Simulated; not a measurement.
# Al2Si2H6: results and run times by method

Al2Si2H6 (SMILES [SiH3][Al]1[AlH][SiH2]1) has 10 atoms, and is taken here as neutral and with spin multiplicity 1. A geometry optimisation at the PBE0-D4/def2-TZVP level (184 basis functions) finished in 27 s, on 2 threads of an AMD EPYC 9R14 (Zen 4).

Neighbour distances at the start: Al–Si 2.36 to 2.47 Å, Al–Al 2.49 Å, Si–H 1.51 to 1.60 Å, Al–H 1.60 Å. Geometry optimisation, computed with an electronic-structure code. Settings: def2-TZVP (184 functions). PBE0-D4 took 27 s on 2 threads of an AMD EPYC 9R14 (Zen 4). Result: energy −1066.95916 hartree, dipole 0.28 D.

Neighbour distances at the start: Al–Si 2.30 to 2.39 Å, Al–Al 2.54 Å, Si–H 1.39 to 1.54 Å, Al–H 1.58 Å. Geometry optimisation, computed with an electronic-structure code. Settings: def2-SVP (102 functions). revPBE-D4 took 31 s on 2 threads of an Arm Neoverse V2. Result: energy −1066.85437 hartree, dipole 0.32 D.

The PBE0-D4/def2-TZVP run was launched with `dft run in.yaml --threads 2 --pin off --events-out ev --progress --plain --max-ram 4352MiB`.

Times are wall-clock times, each measured once on a host shared with other jobs, which makes it rough. The times of the program are those of a development build of December 2026. Unless noted, its times include a search for a lower state from other starts. Results belong to these settings; their convergence is not shown here.
